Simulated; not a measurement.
# Timings for AlBS: PBE, CCSD(T) and more

AlBS has 3 atoms, and is taken here with a charge of +1 and with spin multiplicity 2. A run at the CCSD(T)/def2-QZVPP level (197 basis functions) took 5.1 min, on 4 threads of an Arm Neoverse V1. Every run below took under ten minutes.

Neighbour distances: B–S 1.62 Å, Al–B 2.23 Å. Single points, computed with an electronic-structure code. Settings: unrestricted.

| Method | Basis | Energy (hartree) | Correlation energy (hartree) | Wall time | Hardware | Notes |
| --- | --- | --- | --- | --- | --- | --- |
| BLYP | def2-QZVPP (197 functions) | −665.20402 | – | 26 s | 1 thread, Arm Neoverse V1 |  |
| PBE | def2-QZVPP (197 functions) | −664.84996 | – | 18 s | 1 thread, Arm Neoverse V1 |  |
| B97M-V | def2-QZVPP (197 functions) | −665.03972 | – | 95 s | 1 thread, Arm Neoverse V1 |  |
| r²SCAN | def2-QZVPP (197 functions) | −665.11649 | – | 62 s | 1 thread, Arm Neoverse V1 |  |
| HF | def2-QZVPP (197 functions) | −663.88616 | – | 36 s | 1 thread, Arm Neoverse V1 |  |
| B3LYP | def2-QZVPP (197 functions) | −665.23151 | – | 13 s | 1 thread, Arm Neoverse V1 |  |
| PBE0 | def2-QZVPP (197 functions) | −664.89733 | – | 10 s | 1 thread, Arm Neoverse V1 |  |
| ωB97M-V | def2-QZVPP (197 functions) | −665.14348 | – | 25 s | 1 thread, Arm Neoverse V1 |  |
| B2PLYP | def2-QZVPP (197 functions) | −664.93265 | – | 32 s | 1 thread, Arm Neoverse V1 | 11 frozen orbitals |
| RPA@PBE | cc-pVDZ (50 functions) | −664.23102 | −0.40519 | 3.8 s | 1 thread, AMD EPYC 7R13 (Zen 3) | 11 frozen orbitals |
| CCSD(T) | def2-QZVPP (197 functions) | −664.22739 | −0.34121 | 5.1 min | 4 threads, Arm Neoverse V1 | 11 frozen orbitals |
| CCSDT(Q) | cc-pVDZ (50 functions) | −664.11964 | −0.26609 | 17 s | 1 × NVIDIA H100 + 2 threads, AMD EPYC 7R13 (Zen 3) | 11 frozen orbitals |

No ratio to PBE/def2-QZVPP is drawn for the higher levels, because of different hardware or settings or searches for a lower state. ⟨S²⟩ of the unrestricted determinant reaches 1.00, against 0.75 for a pure spin state. The T1 diagnostic reaches 0.054, so coupled cluster is less dependable here than usual.

The CCSD(T)/def2-QZVPP run was launched with `dft run in.yaml --threads 4 --pin off --events-out ev --progress --plain --max-ram 9574MiB`.

Each time is the wall time of a single run on a shared host, where other jobs can slow it. Other jobs may have used the GPU too. The times of the program are those of a development build of December 2026. Unless noted, its times include a search for a lower state from other starts. Results belong to these settings; their convergence is not shown here.
